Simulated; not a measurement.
What PBEsol and HSE06 cost for In33O48

The system is a supercell of composition In33O48 with a charge of +1 per cell. A run at the HSE06 level (81 atoms, 1×1×1 shifted k mesh) took 26 s, on one NVIDIA GB200 GPU and 8 threads of an Arm Neoverse V2.

Cell: 81 atoms, edges of 10.161 Å, angles of 90°, 12.95 Å³ per atom. Single point with forces, populations and analysis of states, run with an electronic-structure code. Settings: plane waves to 420 eV with PAW; a 1×1×1 shifted k mesh; no spin polarisation; symmetry off. HSE06 took 26 s on one NVIDIA GB200 GPU and 8 threads of an Arm Neoverse V2. Result: gap 1.62 eV, largest force 0.122 eV/Å.

At one k point in this cell, the results of HSE06 may be off.

Starting cell: 81 atoms, edges of 10.161 Å, angles of 90°, 12.95 Å³ per atom. Its atoms' positions may differ from those above. Relaxation of the atoms, run with an electronic-structure code. Further output: populations. Settings: plane waves to 420 eV with PAW; a 1×1×1 shifted k mesh; no spin polarisation; symmetry off. PBEsol took 4.3 s on one NVIDIA GB200 GPU and 8 threads of an Arm Neoverse V2. Result: gap 1.35 eV.

The HSE06 run was launched with:
    dft run in.yaml --threads 8 --pin off --max-ram 118750MiB --runs-dir r --events-out ev --progress --plain --backend cuda --devices 0, --max-vram 170GiB

Each time is the wall time of a single run on a host shared with other jobs, which makes it rough. Other jobs may have used the GPU too. The times of the program are those of a development build of December 2026. Gaps lie between the cell's highest filled and lowest empty level on the k mesh. The results hold for the settings shown, and need not be converged.
